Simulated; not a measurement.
# Timings for W2Si: PBE, RPA@PBE and more

W2Si has 3 atoms, and is taken here as neutral and with spin multiplicity 1. A run at the RPA@PBE/def2-TZVP level (117 basis functions) needed 2.9 s, on 4 threads of an Intel Xeon 6975P-C (Granite Rapids), building on an earlier run. Every run below took under ten seconds.

Neighbour distances: W–W 2.08 Å, W–Si 2.39 Å. Single points, computed with an electronic-structure code. Settings: def2-TZVP (117 functions); core potential; started from an earlier run. Hardware for each run: 4 threads of an Intel Xeon 6975P-C (Granite Rapids).

| Method | Energy (hartree) | Correlation energy (hartree) | HOMO–LUMO gap (eV) | Dipole (D) | Wall time | Notes |
| --- | --- | --- | --- | --- | --- | --- |
| PBE-D4 | −423.52673 | – | 1.44 | 2.42 | 0.85 s | no search from other starts; also forces |
| revPBE-D4 | −423.67960 | – | 1.46 | – | 0.65 s | no search from other starts |
| r²SCAN-D4 | −423.59426 | – | 1.67 | – | 1.3 s | no search from other starts |
| HSE06-D4 | −423.39857 | – | 2.18 | – | 0.95 s | no search from other starts |
| PBE0-D4 | −423.40300 | – | 2.91 | – | 1.1 s |  |
| ωB97X-V | −423.35408 | – | 6.48 | – | 8.0 s | no search from other starts |
| PBE-QIDH | −423.13508 | – | – | – | 4.4 s | 5 frozen orbitals; no search from other starts |
| MP2 | −422.51158 | −1.06134 | – | – | 2.1 s | 5 frozen orbitals; no search from other starts |
| RPA@PBE | −422.70267 | −1.30726 | – | – | 2.9 s | 5 frozen orbitals; no search from other starts |

No ratio to PBE-D4 is drawn for the higher levels, since the runs differ in settings.

The RPA@PBE run was launched with `dft run in.yaml --threads 4 --pin off --events-out ev --progress --plain --max-ram 3916MiB`.

Each time is the wall time of a single run on a host shared with other jobs, which makes it rough. The times of the program are those of a development build of December 2026. Unless noted, its times include a search for a lower state from other starts. Results belong to these settings; their convergence is not shown here.
